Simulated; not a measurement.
# The cost of calculations on KLuSe2

The system is a crystal of composition KLuSe2. A run at the r²SCAN level (4 atoms, 10×10×10 k mesh) needed 61 s, on 2 threads of an Arm Neoverse V1. Every run below took under five minutes.

Cell: 4 atoms, space group R-3m, edges of 8.032 Å, angles of 29.9°, 28.46 Å³ per atom. Single points with forces, stress and populations, computed with an electronic-structure code. Settings: a 10×10×10 k mesh; no spin polarisation. Each run used 2 threads of an Arm Neoverse V1.

| Method | Basis | Gap (eV) | Pressure (GPa) | Largest force (eV/Å) | Wall time | Notes |
| --- | --- | --- | --- | --- | --- | --- |
| LDA | PAW, 420 eV | 1.82 | −4.1 | 0.263 | 22 s |  |
| PBEsol | PAW, 420 eV | 1.90 | −2.2 | 0.166 | 22 s |  |
| r²SCAN | PAW, 500 eV | 2.40 | −1.0 | 0.075 | 61 s | also fields on a grid |

No ratio to LDA is drawn for r²SCAN, since the runs differ in settings.

The r²SCAN run was launched with `dft run input.yaml --threads 2 --pin off --max-ram 2662MiB --backend cpu --events-out ev --progress --plain --runs-dir out`.

Times are wall-clock times, each measured once on a shared host, where other jobs can slow it. The program was a development build of December 2026, and later builds may differ in speed. Gaps are read on the k mesh, which can miss the band edges. The results hold for the settings shown, and need not be converged.
